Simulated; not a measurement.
# The cost of calculations on YPd2

The system is a crystal of composition YPd2. A relaxation of cell and atoms at the r²SCAN level (6 atoms, 8×8×8 k mesh) finished in 32 s, on 1 thread of an AMD EPYC 9R45 (Zen 5). Every run below took under a minute.

Starting cell: 6 atoms, space group Fd-3m, edges of 5.456 Å, angles of 60°, 19.14 Å³ per atom. Relaxation of cell and atoms, computed with an electronic-structure code. Settings: plane waves to 500 eV with PAW; an 8×8×8 k mesh; no spin polarisation. r²SCAN took 32 s on 1 thread of an AMD EPYC 9R45 (Zen 5). Result: relaxed volume 18.66 Å³/atom, no gap.

Starting cell: 6 atoms, space group Fd-3m, edges of 5.418 Å, angles of 60°, 18.75 Å³ per atom. Relaxation of cell and atoms, computed with an electronic-structure code. Settings: plane waves to 420 eV with PAW; an 8×8×8 k mesh; no spin polarisation. PBEsol took 45 s on 1 thread of an Arm Neoverse V2. Result: relaxed volume 18.17 Å³/atom, no gap.

The r²SCAN run was launched with `dft run input.yaml --threads 1 --pin off --max-ram 2560MiB --backend cpu --events-out ev --progress --plain --runs-dir out`.

Times are wall-clock times, each measured once on a host shared with other jobs, which makes it rough. The times of the program are those of a development build of December 2026. The results hold for the settings shown, and need not be converged.
